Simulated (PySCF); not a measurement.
# Timings for C6H15BN: ωB97X and BHandHLYP

C6H15BN (SMILES C[BH-](N)C1CCCC1) has 23 atoms, and is taken here with a charge of −1 and with spin multiplicity 1. A run at the BHandHLYP/ma-def2-SVP level (219 basis functions) needed 13 s in PySCF, on 1 thread of an Arm Neoverse V2. Every run below took under a minute.

Neighbour distances include: B–N 1.56 Å, C–C 1.53 to 1.55 Å, B–C 1.64 to 1.65 Å, N–H 1.02 Å. Single points, computed with PySCF 2.14.0 (with in-house routines). Settings: ma-def2-SVP (219 functions); density fitting. Hardware for each run: 1 thread of an Arm Neoverse V2.
- BHandHLYP: 13 s; energy −316.89349 hartree, HOMO–LUMO gap 6.00 eV
- ωB97X-D3(BJ): 17 s; energy −317.30248 hartree, HOMO–LUMO gap 7.94 eV

Each time is the wall time of a single run on a host shared with other jobs, which makes it rough. Results belong to these settings; their convergence is not shown here.
